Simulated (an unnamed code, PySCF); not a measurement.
How long does MP2 take for CH7FSSi2?

CH7FSSi2 (SMILES C[SiH2][SiH](F)S) has 12 atoms, and is taken here as neutral and with spin multiplicity 1. A run at the MP2/def2-TZVPP level (286 basis functions) finished in 8.7 s in the unnamed code, on 2 threads of an Intel Xeon at 2.7 GHz.

Neighbour distances include: Si–S 2.13 Å, Si–Si 2.34 Å, Si–F 1.64 Å, Si–C 1.88 Å. NMR calculations, computed with PySCF 2.14.0 (with in-house routines). Settings: pcSseg-2 (299 functions); density fitting.

Method  Mean C shielding (ppm)  Mean H shielding (ppm)  HOMO–LUMO gap (eV)
B97-D   188.2                   29.15                   5.46
PBE     189.7                   28.83                   5.34
B3LYP   189.1                   29.17                   6.88
PBE0    194.4                   28.97                   7.31

Another geometry was used too. Neighbour distances include: Si–S 2.16 Å, Si–Si 2.35 Å, Si–F 1.65 Å, Si–C 1.89 Å. Single points, run with the unnamed code. Each run used 2 threads of an Intel Xeon at 2.7 GHz.

Method   Basis                       Energy (hartree)  Correlation energy (hartree)  Wall time  Notes
MP2      def2-TZVPP (286 functions)  −1117.83032       −0.85358                      8.7 s      17 frozen orbitals
CCSD(T)  def2-SVP (117 functions)    −1117.19684       −0.74293                      13 s       17 frozen orbitals

No ratio is drawn from the two times, since the runs differ in settings.

Another geometry was used too. Neighbour distances include: Si–S 2.16 Å, Si–Si 2.31 Å, Si–F 1.62 Å, Si–C 1.90 Å. Single point, computed with the unnamed code. Settings: def2-SVP (117 functions); no search from other starts. r²SCAN-D4 took 2.0 s on 2 threads of an Intel Xeon at 2.7 GHz. Result: energy −1118.86038 hartree.

The MP2/def2-TZVPP run was launched with:
    dft run input.yaml --threads 2 --pin off --max-ram 4350MiB --events-out events.jsonl --progress --plain --runs-dir runs

Times are wall-clock times, each measured once on a shared host, where other jobs can slow it. The unnamed code was a development build of December 2026, and later builds may differ in speed. Unless noted, its times include a search for a lower state from other starts. Results belong to these settings; their convergence is not shown here.
